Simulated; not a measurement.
How long does CCSD(T) take for C5H10O2?

C5H10O2 (SMILES CC=C(O)COC) has 17 atoms, and is taken here as neutral and with spin multiplicity 1. A run at the CCSD(T)/def2-SVP level (148 basis functions) needed 1.9 min, on 2 threads of an Intel Xeon at 2.5 GHz (Skylake/Cascade Lake). Every run below took under five minutes.

Neighbour distances: C–O 1.36 to 1.42 Å, C–C 1.34 to 1.51 Å, O–H 0.97 Å, C–H 1.09 to 1.11 Å. Single points, run with an electronic-structure code. Each one ran with 2 threads of an Intel Xeon at 2.5 GHz (Skylake/Cascade Lake).

Method   Basis                       Energy (hartree)  Correlation energy (hartree)  Wall time  Notes
MP2      def2-TZVPP (357 functions)  −346.31037        −1.32276                      39 s       7 frozen orbitals
CCSD(T)  def2-SVP (148 functions)    −345.75643        −1.16605                      1.9 min    7 frozen orbitals

No cost ratio is given, since the runs differ in settings.

Another geometry was used too. Neighbour distances: C–O 1.37 to 1.42 Å, C–C 1.33 to 1.52 Å, O–H 0.97 Å, C–H 1.08 to 1.10 Å. Single point, run with an electronic-structure code. Settings: def2-SVP (148 functions); no search from other starts. r²SCAN-D4 took 4.8 s on 2 threads of an Intel Xeon at 2.5 GHz (Skylake/Cascade Lake). Result: energy −346.50433 hartree, HOMO–LUMO gap 5.37 eV.

The CCSD(T)/def2-SVP run was launched with:
    dft run input.yaml --threads 2 --pin off --max-ram 5220MiB --events-out events.jsonl --progress --plain --runs-dir runs

Times are wall-clock times, each measured once on a host shared with other jobs, which makes it rough. The times of the program are those of a development build of December 2026. Unless noted, its times include a search for a lower state from other starts. The results hold for the settings shown, and need not be converged.
